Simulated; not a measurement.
# The cost of calculations on CH2ClMg

CH2ClMg has 5 atoms, and is taken here with a charge of +1 and with spin multiplicity 1. A run at the CCSD(T)/def2-TZVPP level (133 basis functions) finished in 13 s, on 2 threads of an Arm Neoverse V2. Every run below took under a minute.

Neighbour distances: Mg–Cl 2.50 Å, Mg–C 2.11 Å, Cl–H 1.29 Å, C–H 1.11 Å. Single points, run with an electronic-structure code. Settings: def2-TZVPP (133 functions). Each run used 2 threads of an Arm Neoverse V2.
- PBE-D4: 1.2 s; energy −698.82190 hartree
- r²SCAN-D4: 2.1 s; energy −699.10101 hartree
- B3LYP-D4: 1.2 s; energy −699.23351 hartree
- PBE0-D4: 1.1 s; energy −698.87860 hartree, HOMO–LUMO gap 2.61 eV
- ωB97M-V: 5.5 s; energy −699.13598 hartree
- CCSD(T) (7 frozen orbitals): 13 s; energy −698.36187 hartree, correlation energy −0.58091 hartree

On like hardware and at like settings, r²SCAN-D4 took about 1.8 times as long as PBE-D4, ωB97M-V about 4.6 times and CCSD(T) about 10 times.

The CCSD(T) run was launched with `dft run in.yaml --threads 2 --pin off --events-out ev --progress --plain --max-ram 4352MiB`.

Times are wall-clock times, each measured once on a host shared with other jobs, which makes it rough. The times of the program are those of a development build of December 2026. Unless noted, its times include a search for a lower state from other starts. The results hold for the settings shown, and need not be converged.
